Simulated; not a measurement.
# Timings for C4H11B7: PBE, RPA@PBE and more

C4H11B7 has 22 atoms, and is taken here as neutral and with spin multiplicity 1. A run at the RPA@PBE/def2-SVP level (209 basis functions) finished in 7.0 s, on 4 threads of an Intel Xeon at 2.8 GHz, building on an earlier run. Every run below took under a minute.

Neighbour distances include: C–C 1.51 to 1.53 Å, B–C 1.63 to 1.73 Å, B–B 1.76 to 1.80 Å, C–H 1.10 Å. Single points, computed with an electronic-structure code. Settings: no search from other starts. Each run used 4 threads of an Intel Xeon at 2.8 GHz.

| Method | Basis | Energy (hartree) | Correlation energy (hartree) | HOMO–LUMO gap (eV) | Wall time | Notes |
| --- | --- | --- | --- | --- | --- | --- |
| PBE-D4 | def2-SVP (209 functions) | −332.39889 | – | 5.71 | 3.1 s | started from an earlier run |
| r²SCAN-D4 | def2-TZVP (407 functions) | −333.00578 | – | 6.08 | 12 s | started from an earlier run |
| HF | STO-3G (66 functions) | −326.69797 | – | 15.54 | 0.60 s |  |
| PBE0-D4 | def2-SVP (209 functions) | −332.48108 | – | 7.67 | 4.1 s | started from an earlier run |
| MP2 | def2-SVP (209 functions) | −331.68030 | −1.24072 | – | 3.9 s | 11 frozen orbitals; started from an earlier run |
| RPA@PBE | def2-SVP (209 functions) | −332.35167 | −1.97327 | – | 7.0 s | 11 frozen orbitals; started from an earlier run |

No ratio to PBE-D4/def2-SVP is drawn for the higher levels, because of different settings or a start from an earlier run.

The RPA@PBE/def2-SVP run was launched with `dft run in.yaml --threads 4 --pin off --events-out ev --progress --plain --max-ram 6963MiB`.

Times are wall-clock times, each measured once on a host shared with other jobs, which makes it rough. The times of the program are those of a development build of December 2026. Results belong to these settings; their convergence is not shown here.
